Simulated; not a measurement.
# CH3F2GaSe: results and run times by method

CH3F2GaSe (SMILES C[Se][Ga]([F])[F]) has 8 atoms, and is taken here as neutral and with spin multiplicity 1. A run at the CCSD(T)/def2-TZVPP level (231 basis functions) finished in 5.0 min, on 4 threads of an Arm Neoverse V1. Every run below took under ten minutes.

Neighbour distances: Ga–Se 2.28 Å, C–Se 1.97 Å, Ga–F 1.74 to 1.75 Å, C–H 1.09 Å. Single points, run with an electronic-structure code. Hardware for each run: 4 threads of an Arm Neoverse V1.

| Method | Basis | Energy (hartree) | Correlation energy (hartree) | HOMO–LUMO gap (eV) | Dipole (D) | Wall time | Notes |
| --- | --- | --- | --- | --- | --- | --- | --- |
| LDA | def2-TZVPP (231 functions) | −4558.14912 | – | 3.79 | – | 1.8 s |  |
| revPBE-D4 | def2-TZVPP (231 functions) | −4565.83495 | – | 4.04 | – | 2.6 s |  |
| B97M-V | def2-TZVPP (231 functions) | −4565.35884 | – | 4.47 | – | 13 s |  |
| r²SCAN-D4 | def2-TZVPP (231 functions) | −4566.11703 | – | 4.51 | 3.33 | 6.5 s | also forces |
| HSE06-D4 | def2-TZVPP (231 functions) | −4565.46148 | – | 5.26 | – | 4.8 s |  |
| PBE0-D4 | def2-TZVPP (231 functions) | −4565.46934 | – | 6.03 | – | 4.6 s |  |
| r²SCANh-D4 | def2-TZVPP (231 functions) | −4566.08980 | – | 5.26 | – | 7.5 s |  |
| PBE-QIDH | def2-TZVPP (231 functions) | −4564.78570 | – | – | – | 7.5 s | 21 frozen orbitals |
| MP2 | def2-QZVPP (439 functions) | −4563.69919 | −1.77679 | – | – | 27 s | 21 frozen orbitals |
| RPA@PBE | def2-TZVPP (231 functions) | −4563.50082 | −1.76761 | – | – | 6.0 s | 21 frozen orbitals |
| CCSD(T) | def2-TZVPP (231 functions) | −4563.03880 | −1.21577 | – | – | 5.0 min | 21 frozen orbitals |

With matching settings and hardware, PBE-QIDH/def2-TZVPP took about 4.2 times as long as LDA/def2-TZVPP, RPA@PBE/def2-TZVPP about 3.4 times and CCSD(T)/def2-TZVPP about 170 times. No ratio to LDA/def2-TZVPP is drawn for r²SCAN-D4/def2-TZVPP or MP2/def2-QZVPP, since the runs differ in settings.

The CCSD(T)/def2-TZVPP run was launched with `dft run in.yaml --threads 4 --pin off --events-out ev --progress --plain --max-ram 10444MiB`.

Times are wall-clock times, each measured once on a shared host, where other jobs can slow it. The program was a development build of December 2026, and later builds may differ in speed. Unless noted, its times include a search for a lower state from other starts. Results belong to these settings; their convergence is not shown here.
